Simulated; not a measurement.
# The cost of calculations on TaN2

TaN2 has 3 atoms, and is taken here with a charge of +1 and with spin multiplicity 3, which need not be its ground state. A run at the RPA@PBE/def2-SVP level (60 basis functions) finished in 14 s, on 1 thread of an AMD EPYC 7R13 (Zen 3). Every run below took under a minute.

Neighbour distances: Ta–N 1.75 Å. Single points, run with an electronic-structure code. Settings: def2-SVP (60 functions); unrestricted; core potential. Each run used 1 thread of an AMD EPYC 7R13 (Zen 3).

| Method | Energy (hartree) | Correlation energy (hartree) | Wall time | Notes |
| --- | --- | --- | --- | --- |
| PBE | −165.87381 | – | 14 s |  |
| r²SCAN | −165.91781 | – | 28 s |  |
| HF | −164.74968 | – | 7.0 s |  |
| HSE06 | −165.79376 | – | 5.5 s |  |
| PBE0 | −165.79839 | – | 4.7 s |  |
| ωB97M-V | −165.80612 | – | 30 s |  |
| B2PLYP | −165.65809 | – | 13 s | 6 frozen orbitals |
| RPA@PBE | −165.35317 | −0.70952 | 14 s | 6 frozen orbitals |

No ratio to PBE is drawn for the higher levels, because of searches for a lower state. ⟨S²⟩ of the unrestricted determinant reaches 3.01, against 2.00 for a pure spin state.

The RPA@PBE run was launched with `dft run in.yaml --threads 1 --pin off --events-out ev --progress --plain --max-ram 4096MiB --backend cpu`.

Times are wall-clock times, each measured once on a host shared with other jobs, which makes it rough. The times of the program are those of a development build of December 2026. Unless noted, its times include a search for a lower state from other starts. The results hold for the settings shown, and need not be converged.
